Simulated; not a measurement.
# C4H6N2Se at 2 levels of theory: results, times and hardware

C4H6N2Se (SMILES CNc1cnc[se]1) has 13 atoms, and is taken here as neutral and with spin multiplicity 1. A run at the r²SCAN-D4/def2-SVP level (146 basis functions) took 2.2 s, on 4 threads of an Arm Neoverse V1. Every run below took under ten seconds.

Neighbour distances include: C–Se 1.89 to 1.90 Å, C–N 1.27 to 1.44 Å, C–C 1.37 Å, N–H 1.01 Å. Single points, run with an electronic-structure code. Each run used 4 threads of an Arm Neoverse V1.

| Method | Basis | Energy (hartree) | Wall time | Notes |
| --- | --- | --- | --- | --- |
| r²SCAN-D4 | def2-SVP (146 functions) | −2666.42379 | 2.2 s | no search from other starts |
| HF | STO-3G (54 functions) | −2634.10444 | 0.30 s |  |

No ratio is drawn from the two times, since the runs differ in settings.

The r²SCAN-D4/def2-SVP run was launched with `dft run input.yaml --threads 4 --pin off --max-ram 7830MiB --events-out events.jsonl --progress --plain --runs-dir runs`.

Times are wall-clock times, each measured once on a host shared with other jobs, which makes it rough. The program was a development build of December 2026, and later builds may differ in speed. Unless noted, its times include a search for a lower state from other starts. Results belong to these settings; their convergence is not shown here.
